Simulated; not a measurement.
# The cost of calculations on Mg31FeO32

The system is a supercell of composition Mg31FeO32. A run at the HSE06 level (64 atoms, 1×1×1 shifted k mesh) finished in 11 s, on one NVIDIA GB200 GPU and 8 threads of an Arm Neoverse V2. Every run below took under a minute.

Cell: 64 atoms, edges of 8.429 Å, angles of 90°, 9.36 Å³ per atom. Single points with forces, populations and analysis of states, run with an electronic-structure code. Settings: a 1×1×1 shifted k mesh; no spin polarisation; symmetry off. Each run used one NVIDIA GB200 GPU and 8 threads of an Arm Neoverse V2.

| Method | Basis | Gap (eV) | Largest force (eV/Å) | Wall time |
| --- | --- | --- | --- | --- |
| r²SCAN | PAW, 500 eV | 2.49 | 0.172 | 3.0 s |
| HSE06 | PAW, 420 eV | 5.16 | 0.122 | 11 s |

No ratio is drawn from the two times, since the runs differ in settings.

The HSE06 run was launched with `dft run in.yaml --threads 8 --pin off --max-ram 118750MiB --runs-dir r --events-out ev --progress --plain --backend cuda --devices 0, --max-vram 170GiB`.

Times are wall-clock times, each measured once on a shared host, where other jobs can slow it. Other jobs may have used the GPU too. The times of the program are those of a development build of December 2026. Gaps lie between the cell's highest filled and lowest empty level on the k mesh. The 1×1×1 mesh is coarse, and a denser one would cost more. Results belong to these settings; their convergence is not shown here.
